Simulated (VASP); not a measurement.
# Ba3Ti4O12 at 2 levels of theory: results, times and hardware

The system is a supercell of composition Ba3Ti4O12 with a charge of −2 per cell. A run at the r²SCAN level (19 atoms, 3×3×3 k mesh) needed 15 min in VASP, with 1 MPI rank on an Intel Xeon Platinum 8488C (Sapphire Rapids).

Cell: 19 atoms, edges of 6.939 Å, angles of 109.5°, 13.53 Å³ per atom. Single points with forces and stress, run with VASP 6.6.1. Settings: plane waves to 520 eV with PAW (Ba_sv, O, Ti_sv); a 3×3×3 k mesh; no spin polarisation. Each run used 1 MPI rank on an Intel Xeon Platinum 8488C (Sapphire Rapids).

| Method | Largest force (eV/Å) | Wall time | Notes |
| --- | --- | --- | --- |
| PBE | 0.044 | 5.9 min |  |
| r²SCAN | 0.006 | 15 min | also field gradients |

No ratio is drawn from the two times, since the runs differ in settings. The time of r²SCAN includes a first step with PBE, which took 5.5 min.

Each step of the r²SCAN run was launched with `mpirun -np 1 vasp_std > vasp.out`.

Times are wall-clock times, each measured once on a shared host, where other jobs can slow it. Results belong to these settings; their convergence is not shown here.
